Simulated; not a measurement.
# Zn4H14O4: results and run times by method

Zn4H14O4 has 22 atoms, and is taken here with a charge of +1 and with spin multiplicity 2. A run at the PBE0-DH/cc-pVDZ level (298 basis functions) finished in 59 s, on one NVIDIA H100 GPU and 2 threads of an AMD EPYC 7R13 (Zen 3). Every run below took under five minutes.

Neighbour distances include: Zn–Zn 2.70 to 2.72 Å, Zn–O 1.96 to 2.14 Å, Zn–H 1.54 to 1.84 Å, O–H 0.97 to 0.99 Å. No bond of normal length joins Zn4H12O4 and H2, which come within 2.12 Å. Single points, computed with an electronic-structure code. Settings: def2-TZVP (400 functions); unrestricted; no search from other starts. Each one ran with one NVIDIA H100 GPU and 2 threads of an AMD EPYC 7R13 (Zen 3).
- PBE-D4 (started from an earlier run): 8.5 s; energy −7425.35685 hartree
- PBE0-D4: 11 s; energy −7425.41780 hartree
- ωB97M-V (started from an earlier run): 24 s; energy −7426.19560 hartree

No ratio to PBE-D4 is drawn for PBE0-D4 or ωB97M-V, because of different settings or a start from an earlier run.

The starting geometry is the same as above. Geometry optimisation, run with an electronic-structure code. Settings: def2-SVP (250 functions); unrestricted; no search from other starts. r²SCAN-D4 took 78 s on one NVIDIA H100 GPU and 2 threads of an AMD EPYC 7R13 (Zen 3). Result: energy −7425.20329 hartree.

Another geometry was used too. Neighbour distances include: Zn–Zn 2.64 to 2.79 Å, Zn–O 1.84 to 2.12 Å, Zn–H 1.44 to 1.84 Å, O–H 0.85 to 1.21 Å. No bond of normal length joins Zn4H12O4 and H2, which come within 2.03 Å. The geometry need not be a minimum. Single point with forces, run with an electronic-structure code. Settings: cc-pVDZ (298 functions); unrestricted. PBE0-DH (24 frozen orbitals) took 59 s on one NVIDIA H100 GPU and 2 threads of an AMD EPYC 7R13 (Zen 3). Result: energy −7425.06326 hartree.

The PBE0-DH/cc-pVDZ run was launched with `dft run in.yaml --threads 2 --pin off --events-out ev --progress --plain --max-ram 32768MiB --backend cuda --devices 0, --max-vram 18GiB`.

Times are wall-clock times, each measured once on a shared host, where other jobs can slow it. Other jobs may have used the GPU too. The times of the program are those of a development build of December 2026. Unless noted, its times include a search for a lower state from other starts. Results belong to these settings; their convergence is not shown here.
